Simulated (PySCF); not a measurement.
# BHOBr2 at 2 levels of theory: results, times and hardware

The system is BHOBr2 in a periodic box. A run at the G₀W₀@PBE0 level (5 atoms, 1×1×1 k mesh) finished in 25 s in PySCF, on 2 threads of an Intel Xeon at 2.7 GHz, building on an earlier run. Every run below took under a minute.

Cell: 5 atoms, edges of 12.000, 13.000 and 11.000 Å, angles of 90°. Single points, run with PySCF 2.14.0. Settings: Gaussian basis def2-svp (all-electron); a 1×1×1 k mesh; no spin polarisation; integrals read from an earlier run. Each one ran with 2 threads of an Intel Xeon at 2.7 GHz.

| Method | Gap (eV) | Correlation energy (eV/atom) | Wall time | Notes |
| --- | --- | --- | --- | --- |
| RPA@PBE | – | −5.631 | 39 s | 20 frozen bands; time includes a second solve with a finite-size correction |
| G₀W₀@PBE0 | 11.37 | – | 25 s | 20 frozen bands |

No cost ratio is given, because of a start from an earlier run. The 11.37 eV of G₀W₀@PBE0 is a quasiparticle gap; its starting point has 7.72 eV.

The G₀W₀@PBE0 run was launched with `OMP_NUM_THREADS=2 python -u run.py > log`.

Times are wall-clock times, each measured once on a host shared with other jobs, which makes it rough. Gaps lie between the cell's highest filled and lowest empty level on the k mesh. Results belong to these settings; their convergence is not shown here.
